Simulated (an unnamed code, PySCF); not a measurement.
# How long does CCSD(T) take for C6H7P?

C6H7P (SMILES Cc1ccccp1) has 14 atoms, and is taken here as neutral and with spin multiplicity 1. A run at the CCSD(T)/def2-SVP level (137 basis functions) finished in 37 s in the unnamed code, on 2 threads of an Intel Xeon at 2.7 GHz.

Neighbour distances: C–P 1.73 to 1.75 Å, C–C 1.38 to 1.50 Å, C–H 1.08 to 1.09 Å. NMR calculations, run with PySCF 2.14.0 (with in-house routines). Settings: density fitting.

| Method | Basis | Mean C shielding (ppm) | Mean H shielding (ppm) | HOMO–LUMO gap (eV) | Notes |
| --- | --- | --- | --- | --- | --- |
| PW91 | def2-SVP (137 functions) | 71.4 | 26.02 | 3.95 | also field gradients and a triplet excitation |
| B3LYP | aug-pcSseg-1 (252 functions) | 48.1 | 25.72 | 5.16 | continuum solvent, acetone |
| PBE0 | pcSseg-1 (161 functions) | 56.2 | 25.75 | 5.61 | also field gradients |

No ratio to PW91/def2-SVP is drawn for B3LYP/aug-pcSseg-1 or PBE0/pcSseg-1, since the runs differ in hardware and settings.

Another geometry was used too. Neighbour distances: C–P 1.75 to 1.77 Å, C–C 1.40 to 1.51 Å, C–H 1.10 to 1.11 Å. Single points, computed with the unnamed code. Each run used 2 threads of an Intel Xeon at 2.7 GHz.

| Method | Basis | Energy (hartree) | Correlation energy (hartree) | Wall time | Notes |
| --- | --- | --- | --- | --- | --- |
| MP2 | def2-TZVPP (326 functions) | −573.21087 | −1.11593 | 22 s | 11 frozen orbitals |
| CCSD(T) | def2-SVP (137 functions) | −572.73804 | −1.01047 | 37 s | 11 frozen orbitals |

No cost ratio is given, since the runs differ in settings.

Neighbour distances: C–P 1.73 to 1.75 Å, C–C 1.38 to 1.50 Å, C–H 1.08 to 1.09 Å. Single point, run with the unnamed code. Settings: def2-SVP (137 functions); no search from other starts. r²SCAN-D4 took 2.6 s on 2 threads of an Intel Xeon at 2.7 GHz. Result: energy −573.75468 hartree.

The CCSD(T)/def2-SVP run was launched with `dft run input.yaml --threads 2 --pin off --max-ram 5220MiB --events-out events.jsonl --progress --plain --runs-dir runs`.

Each time is the wall time of a single run on a host shared with other jobs, which makes it rough. The unnamed code was a development build of December 2026, and later builds may differ in speed. Unless noted, its times include a search for a lower state from other starts. Results belong to these settings; their convergence is not shown here.
